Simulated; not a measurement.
# The cost of calculations on Si2H5O

Si2H5O (SMILES O[SiH2][SiH2+]) has 8 atoms, and is taken here with a charge of +1 and with spin multiplicity 1. A run at the CCSD(T)/def2-TZVPP level (185 basis functions) took 19 s, on 2 threads of an Intel Xeon at 2.3 GHz. Every run below took under a minute.

Neighbour distances: Si–Si 2.38 Å, Si–O 1.62 Å, Si–H 1.48 Å, O–H 0.96 Å. Single points, run with an electronic-structure code. Settings: def2-TZVPP (185 functions). Each run used 2 threads of an Intel Xeon at 2.3 GHz.
- PBE-D4: 1.4 s; energy −656.59279 hartree
- r²SCAN-D4: 2.3 s; energy −656.88215 hartree
- B3LYP-D4: 1.8 s; energy −657.03298 hartree
- PBE0-D4: 1.9 s; energy −656.65147 hartree, HOMO–LUMO gap 4.79 eV
- ωB97M-V: 4.7 s; energy −656.90142 hartree
- CCSD(T) (11 frozen orbitals): 19 s; energy −655.95368 hartree, correlation energy −0.51204 hartree

With matching settings and hardware, r²SCAN-D4 took about 1.7 times as long as PBE-D4, ωB97M-V about 3.4 times and CCSD(T) about 14 times.

The CCSD(T) run was launched with `dft run in.yaml --threads 2 --pin off --events-out ev --progress --plain --max-ram 4352MiB`.

Times are wall-clock times, each measured once on a shared host, where other jobs can slow it. The times of the program are those of a development build of December 2026. Unless noted, its times include a search for a lower state from other starts. Results belong to these settings; their convergence is not shown here.
